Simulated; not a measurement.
What HF and r²SCAN cost for CHFINaSi

CHFINaSi has 6 atoms, and is taken here as neutral and with spin multiplicity 1. A run at the r²SCAN-D4/def2-SVP level (92 basis functions) finished in 4.2 s, on 1 thread of an Arm Neoverse V1. Every run below took under ten seconds.

Neighbour distances include: Na–Si 2.79 Å, Si–C 1.72 Å, Na–C 2.32 Å, C–F 1.43 Å. No bond of normal length joins CFNaSi and HI, which come within 2.01 Å. Single points, run with an electronic-structure code. Each run used 1 thread of an Arm Neoverse V1.

Method     Basis                    Energy (hartree)  Wall time  Notes
r²SCAN-D4  def2-SVP (92 functions)  −887.66779        4.2 s      no search from other starts; core potential
HF         STO-3G (56 functions)    −7431.97069       1.1 s

No cost ratio is given, since the runs differ in settings.

The r²SCAN-D4/def2-SVP run was launched with:
    dft run input.yaml --threads 1 --pin off --max-ram 2610MiB --events-out events.jsonl --progress --plain --runs-dir runs

Each time is the wall time of a single run on a host shared with other jobs, which makes it rough. The program was a development build of December 2026, and later builds may differ in speed. Unless noted, its times include a search for a lower state from other starts. The results hold for the settings shown, and need not be converged.
